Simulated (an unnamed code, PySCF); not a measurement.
# C5H10BF: results and run times by method

C5H10BF (SMILES FC1CBCCC1) has 17 atoms, and is taken here as neutral and with spin multiplicity 1. A run at the CCSD(T)/def2-SVP level (148 basis functions) took 37 s in the unnamed code, on 4 threads of an Arm Neoverse V1.

Neighbour distances include: C–F 1.40 Å, C–C 1.53 to 1.54 Å, B–C 1.57 Å, C–H 1.10 to 1.12 Å. Single points, run with the unnamed code. Each one ran with 4 threads of an Arm Neoverse V1.

| Method | Basis | Energy (hartree) | Correlation energy (hartree) | Wall time | Notes |
| --- | --- | --- | --- | --- | --- |
| MP2 | def2-TZVPP (357 functions) | −320.60716 | −1.19668 | 10 s | 7 frozen orbitals |
| CCSD(T) | def2-SVP (148 functions) | −320.11673 | −1.06543 | 37 s | 7 frozen orbitals |

No ratio is drawn from the two times, since the runs differ in settings.

Another geometry was used too. Neighbour distances include: C–F 1.39 Å, C–C 1.52 to 1.53 Å, B–C 1.57 Å, C–H 1.09 to 1.10 Å. TDDFT calculation with polarisability and fields on a grid, run with PySCF 2.14.0 (with in-house routines). Settings: def2-SVPD (223 functions); density fitting; PBE0 (6 singlets and 2 triplets). Result: lowest singlet excitation 5.60 eV, HOMO–LUMO gap 7.22 eV.

Another geometry was used too. Neighbour distances include: C–F 1.39 Å, C–C 1.53 Å, B–C 1.57 to 1.58 Å, C–H 1.09 to 1.10 Å. Single point, run with the unnamed code. Settings: def2-SVP (148 functions); no search from other starts. r²SCAN-D4 took 2.2 s on 4 threads of an Arm Neoverse V1. Result: energy −320.82289 hartree.

The CCSD(T)/def2-SVP run was launched with `dft run input.yaml --threads 4 --pin off --max-ram 7830MiB --events-out events.jsonl --progress --plain --runs-dir runs`.

Times are wall-clock times, each measured once on a host shared with other jobs, which makes it rough. The unnamed code was a development build of December 2026, and later builds may differ in speed. Unless noted, its times include a search for a lower state from other starts. The results hold for the settings shown, and need not be converged.
